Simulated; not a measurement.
ZrPNH6OCl2: results and run times by method

ZrPNH6OCl2 has 12 atoms, and is taken here as neutral and with spin multiplicity 1. A geometry optimisation at the PBE0-D4/def2-SVP level (143 basis functions) took 1.7 min, on 4 threads of an Arm Neoverse V1. Every run below took under five minutes.

Neighbour distances at the start include: Zr–Cl 2.36 to 2.37 Å, Zr–O 1.89 Å, Zr–N 2.14 Å, P–H 1.43 Å. No bond of normal length joins ZrNH3OCl2 and PH3, which come within 2.27 Å. Geometry optimisation, run with an electronic-structure code. Settings: def2-SVP (143 functions); core potential. PBE0-D4 took 1.7 min on 4 threads of an Arm Neoverse V1. Result: energy −1441.57206 hartree, dipole 3.17 D.

Neighbour distances at the start include: Zr–Cl 2.36 to 2.38 Å, Zr–O 2.02 Å, Zr–N 2.02 Å, P–H 1.43 to 1.44 Å. No bond of normal length joins ZrNH3OCl2 and PH3, which come within 2.21 Å. Geometry optimisation, run with an electronic-structure code. Settings: def2-SVP (143 functions); core potential. PBE-D4 took 68 s on 4 threads of an AMD EPYC 7R32 (Zen 2). Result: energy −1441.48856 hartree, dipole 3.02 D.

The PBE0-D4 run was launched with:
    dft run input.yaml --threads 4 --pin off --max-ram 5120MiB --backend cpu --events-out ev --progress --plain --runs-dir out

Each time is the wall time of a single run on a shared host, where other jobs can slow it. The program was a development build of December 2026, and later builds may differ in speed. Unless noted, its times include a search for a lower state from other starts. The results hold for the settings shown, and need not be converged.
